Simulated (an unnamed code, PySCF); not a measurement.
# Timings for C4H11FOSi: r²SCAN, CCSD(T) and more

C4H11FOSi (SMILES CC(C)O[SiH](C)F) has 18 atoms, and is taken here as neutral and with spin multiplicity 1. A run at the CCSD(T)/def2-SVP level (157 basis functions) finished in 52 s in the unnamed code, on 4 threads of an Arm Neoverse V1.

Neighbour distances include: Si–F 1.63 Å, Si–O 1.65 Å, Si–C 1.85 Å, C–O 1.43 Å. Single points, computed with the unnamed code. Hardware for each run: 4 threads of an Arm Neoverse V1.

| Method | Basis | Energy (hartree) | Correlation energy (hartree) | Wall time | Notes |
| --- | --- | --- | --- | --- | --- |
| MP2 | def2-TZVPP (382 functions) | −622.70842 | −1.31102 | 12 s | 11 frozen orbitals |
| CCSD(T) | def2-SVP (157 functions) | −622.03574 | −1.14329 | 52 s | 11 frozen orbitals |

No cost ratio is given, since the runs differ in settings.

Another geometry was used too. Neighbour distances include: Si–F 1.62 Å, Si–O 1.61 Å, Si–C 1.88 Å, C–O 1.41 Å. NMR calculation, run with PySCF 2.14.0 (with in-house routines). Settings: pcSseg-1 (181 functions); density fitting; PBE0. Result: mean C shielding 155.3 ppm, mean H shielding 30.09 ppm, HOMO–LUMO gap 9.84 eV.

Another geometry was used too. Neighbour distances include: Si–F 1.62 Å, Si–O 1.60 Å, Si–C 1.88 Å, C–O 1.41 Å. Single point, run with the unnamed code. Settings: def2-SVP (157 functions); no search from other starts. r²SCAN-D4 took 2.6 s on 4 threads of an Arm Neoverse V1. Result: energy −623.17322 hartree.

The CCSD(T)/def2-SVP run was launched with `dft run input.yaml --threads 4 --pin off --max-ram 7830MiB --events-out events.jsonl --progress --plain --runs-dir runs`.

Each time is the wall time of a single run on a host shared with other jobs, which makes it rough. The unnamed code was a development build of December 2026, and later builds may differ in speed. Unless noted, its times include a search for a lower state from other starts. The results hold for the settings shown, and need not be converged.
